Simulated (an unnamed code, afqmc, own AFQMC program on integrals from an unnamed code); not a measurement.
Timings for C2H8FGaOSi: PBE, CCSD(T) and more

C2H8FGaOSi has 14 atoms, and is taken here as neutral and with spin multiplicity 1. A run at the CCSD(T)/def2-TZVPP level (326 basis functions) finished in 7.5 s in the unnamed code, on one NVIDIA H100 GPU and 1 thread of an AMD EPYC 7R13 (Zen 3).

Neighbour distances include: Ga–F 1.76 Å, Ga–O 1.77 Å, Ga–C 1.95 Å, Si–O 1.66 Å. Single points, run with the unnamed code. Each one ran with one NVIDIA H100 GPU and 1 thread of an AMD EPYC 7R13 (Zen 3).

Method   Basis                       Energy (hartree)  Correlation energy (hartree)  Wall time  Notes
PBE      def2-TZVP (257 functions)   −2469.93698       –                             3.4 s      unrestricted
r²SCAN   def2-TZVP (257 functions)   −2470.51221       –                             5.5 s      unrestricted
HF       def2-SVP (146 functions)    −2466.46365       –                             3.0 s      unrestricted
B3LYP    def2-TZVP (257 functions)   −2470.75780       –                             6.0 s      unrestricted
PBE0     def2-TZVP (257 functions)   −2470.02196       –                             6.0 s      unrestricted
ωB97M-V  def2-TZVP (257 functions)   −2470.45211       –                             13 s       unrestricted
B2PLYP   def2-TZVP (257 functions)   −2469.96266       –                             7.5 s      23 frozen orbitals; unrestricted
MP2      def2-QZVPP (627 functions)  −2468.31375       −1.12368                      9.0 s      23 frozen orbitals
CCSD(T)  def2-TZVPP (326 functions)  −2468.25491       −1.12708                      7.5 s      23 frozen orbitals

No ratio to PBE/def2-TZVP is drawn for the higher levels, because of different settings or searches for a lower state.

The geometry is the same as above. Single point, computed with afqmc (an in-house AFQMC program). Settings: def2-SVP (146 functions); 36 correlated electrons; integrals made beforehand. AFQMC/HF (phaseless, with the HF trial state; statistical error 2.58 millihartree) result: energy −2467.37700 hartree.

The CCSD(T)/def2-TZVPP run was launched with:
    dft run in.yaml --threads 1 --pin off --events-out ev --progress --plain --max-ram 16896MiB --backend cuda --devices 0, --max-vram 18GiB

Times are wall-clock times, each measured once on a host shared with other jobs, which makes it rough. Other jobs may have used the GPU too. The times of the unnamed code are those of a development build of December 2026. Unless noted, its times include a search for a lower state from other starts. The results hold for the settings shown, and need not be converged.
